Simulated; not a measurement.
# CH5ClO3Si: results and run times by method

CH5ClO3Si has 11 atoms, and is taken here with a charge of −1 and with spin multiplicity 2. A run at the B2PLYP/def2-TZVPP level (278 basis functions) took 2.6 min, on 4 threads of an Intel Xeon Platinum 8124M. Every run below took under five minutes.

Neighbour distances include: C–Cl 1.89 Å, Si–O 1.68 Å, C–O 1.34 to 1.36 Å, Si–H 1.48 Å. Single points, run with an electronic-structure code. Settings: unrestricted. Hardware for each run: 4 threads of an Intel Xeon Platinum 8124M.
- r²SCAN (cc-pVTZ, 258 functions; density fitting): 14 s; energy −1016.41335 hartree
- B2PLYP (def2-TZVPP, 278 functions; 14 frozen orbitals; also forces): 2.6 min; energy −1016.16777 hartree

No cost ratio is given, since the runs differ in settings.

The B2PLYP/def2-TZVPP run was launched with `dft run in.yaml --threads 4 --pin off --events-out ev --progress --plain --max-ram 10444MiB`.

Each time is the wall time of a single run on a shared host, where other jobs can slow it. The program was a development build of December 2026, and later builds may differ in speed. Unless noted, its times include a search for a lower state from other starts. Results belong to these settings; their convergence is not shown here.
